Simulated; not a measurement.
What HF and r²SCAN cost for BSi2H2ClF2

BSi2H2ClF2 (SMILES F[SiH]=[Si](F)BCl) has 8 atoms, and is taken here as neutral and with spin multiplicity 1. A run at the r²SCAN-D4/def2-SVP level (106 basis functions) finished in 1.3 s, on 2 threads of an Intel Xeon 6975P-C (Granite Rapids). Every run below took under ten seconds.

Neighbour distances include: Si–Si 2.22 Å, Si–F 1.62 to 1.66 Å, B–Cl 1.73 Å, B–Si 1.91 Å. Single points, computed with an electronic-structure code. Hardware for each run: 2 threads of an Intel Xeon 6975P-C (Granite Rapids).

Method     Basis                     Energy (hartree)  HOMO–LUMO gap (eV)  Wall time  Notes
r²SCAN-D4  def2-SVP (106 functions)  −1264.29771       1.84                1.3 s      no search from other starts
HF         STO-3G (44 functions)     −1247.35536       –                   0.20 s

No cost ratio is given, since the runs differ in settings.

The r²SCAN-D4/def2-SVP run was launched with:
    dft run input.yaml --threads 2 --pin off --max-ram 4350MiB --events-out events.jsonl --progress --plain --runs-dir runs

Each time is the wall time of a single run on a host shared with other jobs, which makes it rough. The times of the program are those of a development build of December 2026. Unless noted, its times include a search for a lower state from other starts. The results hold for the settings shown, and need not be converged.
